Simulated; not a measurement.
# What r²SCAN and CCSD(T) cost for C2H2N

C2H2N (SMILES [C-]#[N+][CH2-]) has 5 atoms, and is taken here with a charge of −1 and with spin multiplicity 1. A run at the CCSD(T)/def2-TZVPPD level (145 basis functions) finished in 30 s, on 1 thread of an Intel Xeon at 2.5 GHz (Skylake/Cascade Lake).

Neighbour distances: C–N 1.19 to 1.35 Å, C–H 1.11 Å. Single points, computed with an electronic-structure code. Each one ran with 1 thread of an Intel Xeon at 2.5 GHz (Skylake/Cascade Lake).

| Method | Basis | Energy (hartree) | Wall time | Notes |
| --- | --- | --- | --- | --- |
| r²SCAN-D4 | def2-SVPD (76 functions) | −131.91650 | 1.9 s | no search from other starts |
| HF | STO-3G (17 functions) | −129.42202 | 0.16 s |  |

No cost ratio is given, since the runs differ in settings.

Another geometry was used too. Neighbour distances: C–N 1.18 to 1.39 Å, C–H 1.10 Å. Single point, run with an electronic-structure code. Settings: def2-TZVPPD (145 functions). CCSD(T) (3 frozen orbitals) took 30 s on 1 thread of an Intel Xeon at 2.5 GHz (Skylake/Cascade Lake). Result: energy −131.86799 hartree, correlation energy −0.56573 hartree.

The CCSD(T)/def2-TZVPPD run was launched with `dft run input.yaml --threads 1 --pin off --max-ram 2610MiB --events-out events.jsonl --progress --plain --runs-dir runs`.

Times are wall-clock times, each measured once on a shared host, where other jobs can slow it. The times of the program are those of a development build of December 2026. Unless noted, its times include a search for a lower state from other starts. The results hold for the settings shown, and need not be converged.
